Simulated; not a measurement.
# Timings for C4H3Cl3: r²SCAN and PBE0

C4H3Cl3 (SMILES ClC1=C(Cl)C(Cl)C1) has 10 atoms, and is taken here as neutral and with spin multiplicity 3, which need not be its ground state. A run at the PBE0/def2-SVPD level (185 basis functions) took 15 s, on 2 threads of an Arm Neoverse V1. Every run below took under a minute.

Neighbour distances: C–Cl 1.71 to 1.80 Å, C–C 1.35 to 1.57 Å, C–H 1.10 Å. Single point, computed with an electronic-structure code. Settings: def2-SVPD (185 functions); unrestricted. PBE0 took 15 s on 2 threads of an Arm Neoverse V1. Result: energy −1533.49357 hartree.

Another geometry was used too. Neighbour distances: C–Cl 1.69 to 1.77 Å, C–C 1.34 to 1.55 Å, C–H 1.09 Å. Single point, run with an electronic-structure code. Settings: def2-SVP (125 functions); unrestricted; no search from other starts. r²SCAN-D4 took 6.9 s on 2 threads of an Arm Neoverse V1. Result: energy −1533.91892 hartree.

The PBE0/def2-SVPD run was launched with `dft run input.yaml --threads 2 --pin off --max-ram 4350MiB --events-out events.jsonl --progress --plain --runs-dir runs`.

Each time is the wall time of a single run on a host shared with other jobs, which makes it rough. The program was a development build of December 2026, and later builds may differ in speed. Unless noted, its times include a search for a lower state from other starts. The results hold for the settings shown, and need not be converged.
